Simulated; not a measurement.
Timings for CH8OSSi2: PBE, CCSD(T) and more

CH8OSSi2 (SMILES C[SiH](S)O[SiH3]) has 13 atoms, and is taken here as neutral and with spin multiplicity 1. A run at the CCSD(T)/def2-TZVPP level (300 basis functions) finished in 6.6 min, on 4 threads of an Arm Neoverse V1. Every run below took under ten minutes.

Neighbour distances include: Si–S 2.14 Å, Si–O 1.64 Å, Si–C 1.85 Å, S–H 1.34 Å. Single points, computed with an electronic-structure code. Hardware for each run: 4 threads of an Arm Neoverse V1.

Method     Basis                       Energy (hartree)  Correlation energy (hartree)  HOMO–LUMO gap (eV)  Dipole (D)  Wall time  Notes
PBE-D4     def2-TZVPP (300 functions)  −1094.92086       –                             5.61                0.65        4.2 s      also forces
r²SCAN-D4  def2-TZVPP (300 functions)  −1095.39573       –                             6.33                0.68        8.5 s      also forces
PBE0-D4    def2-TZVPP (300 functions)  −1095.02547       –                             7.70                –           6.5 s
ωB97M-V    def2-TZVPP (300 functions)  −1095.41565       –                             11.55               0.64        23 s       also forces
ωB97X-V    def2-TZVPP (300 functions)  −1095.34903       –                             12.05               –           15 s
B2PLYP     def2-TZVPP (300 functions)  −1095.07789       –                             –                   –           11 s       17 frozen orbitals
MP2        def2-QZVPP (564 functions)  −1093.95645       −0.90381                      –                   –           42 s       17 frozen orbitals
CCSD(T)    def2-TZVPP (300 functions)  −1093.95303       −0.93628                      –                   –           6.6 min    17 frozen orbitals

On like hardware and at like settings, r²SCAN-D4/def2-TZVPP took about 2.0 times as long as PBE-D4/def2-TZVPP, and ωB97M-V/def2-TZVPP about 5.4 times. No ratio to PBE-D4/def2-TZVPP is drawn for the other higher levels, since the runs differ in settings.

The CCSD(T)/def2-TZVPP run was launched with:
    dft run in.yaml --threads 4 --pin off --events-out ev --progress --plain --max-ram 10444MiB

Times are wall-clock times, each measured once on a host shared with other jobs, which makes it rough. The times of the program are those of a development build of December 2026. Unless noted, its times include a search for a lower state from other starts. The results hold for the settings shown, and need not be converged.
